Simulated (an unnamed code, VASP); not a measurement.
Timings for CaZrF6: r²SCAN

The system is a periodic cell of composition CaZrF6. A relaxation of cell and atoms at the r²SCAN+rVV10 level (8 atoms, 6×6×6 k mesh) took 2.1 min in the unnamed code, on 4 threads of an Arm Neoverse N1.

Starting cell: 8 atoms, edges of 6.015, 6.015 and 6.020 Å, angles of 60°, 90° and 60°, 19.26 Å³ per atom. Relaxation of cell and atoms, computed with the unnamed code. Further output: fields on a grid. Settings: plane waves to 500 eV with PAW; a 6×6×6 k mesh; no spin polarisation. r²SCAN+rVV10 took 2.1 min on 4 threads of an Arm Neoverse N1. Result: relaxed volume 19.26 Å³/atom, gap 7.72 eV.

The cell is the same as at the start above. Single point with forces and stress, run with VASP 6.6.1. Settings: plane waves to 600 eV with PAW (Ca_sv, F, Zr_sv); a 4×6×4 k mesh; no spin polarisation; PBEsol. Result: gap 7.00 eV, pressure 0.2 GPa, largest force 0.038 eV/Å.

The r²SCAN+rVV10 run was launched with:
    dft run input.yaml --threads 4 --pin off --max-ram 4608MiB --backend cpu --events-out ev --progress --plain --runs-dir out

Times are wall-clock times, each measured once on a host shared with other jobs, which makes it rough. The unnamed code was a development build of December 2026, and later builds may differ in speed. Gaps are read on the k mesh, which can miss the band edges. The results hold for the settings shown, and need not be converged.
